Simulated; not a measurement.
# The cost of calculations on AlSiH2O2

AlSiH2O2 (SMILES [OH][Al][O][SiH]) has 6 atoms, and is taken here as neutral and with spin multiplicity 2. A run at the r²SCAN-D4/def2-SVP level (74 basis functions) needed 11 s, on 1 thread of an AMD EPYC (Zen 3).

Neighbour distances: Si–O 1.62 Å, Al–O 1.66 to 1.71 Å, Si–H 1.49 Å, O–H 0.95 Å. Single points, computed with an electronic-structure code. Settings: unrestricted. Hardware for each run: 1 thread of an AMD EPYC (Zen 3).
- r²SCAN-D4 (def2-SVP, 74 functions; no search from other starts): 11 s; energy −683.19748 hartree
- HF (STO-3G, 30 functions): 0.98 s; energy −673.39570 hartree

No cost ratio is given, since the runs differ in settings.

The r²SCAN-D4/def2-SVP run was launched with `dft run input.yaml --threads 1 --pin off --max-ram 2610MiB --events-out events.jsonl --progress --plain --runs-dir runs`.

Each time is the wall time of a single run on a host shared with other jobs, which makes it rough. The times of the program are those of a development build of December 2026. Unless noted, its times include a search for a lower state from other starts. Results belong to these settings; their convergence is not shown here.
